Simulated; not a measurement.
# Timings for Ag2GaSbS: PBE and r²SCAN

The system is a crystal of composition Ag2GaSbS. A run at the r²SCAN level (5 atoms, 10×10×4 k mesh) finished in 86 s, on 1 thread of an Intel Xeon Platinum 8375C (Ice Lake). Every run below took under five minutes.

Cell: 5 atoms, space group Cm, edges of 4.538, 4.538 and 7.326 Å, angles of 91.3°, 91.3° and 47.5°, 22.23 Å³ per atom. Single points with forces and stress, computed with an electronic-structure code. Settings: a 10×10×4 k mesh; no spin polarisation. Each one ran with 1 thread of an Intel Xeon Platinum 8375C (Ice Lake).

| Method | Basis | Gap (eV) | Pressure (GPa) | Largest force (eV/Å) | Wall time | Notes |
| --- | --- | --- | --- | --- | --- | --- |
| PBE | PAW, 420 eV | none | 0.0 | 0.003 | 3.2 min | also bands on a path, DOS, Bader charges, populations and fields on a grid |
| r²SCAN | PAW, 500 eV | none | −1.8 | 0.115 | 86 s |  |

No cost ratio is given, since the runs differ in settings.

The r²SCAN run was launched with `dft run input.yaml --threads 1 --pin off --max-ram 2560MiB --backend cpu --events-out ev --progress --plain --runs-dir out`.

Times are wall-clock times, each measured once on a shared host, where other jobs can slow it. The program was a development build of December 2026, and later builds may differ in speed. The results hold for the settings shown, and need not be converged.
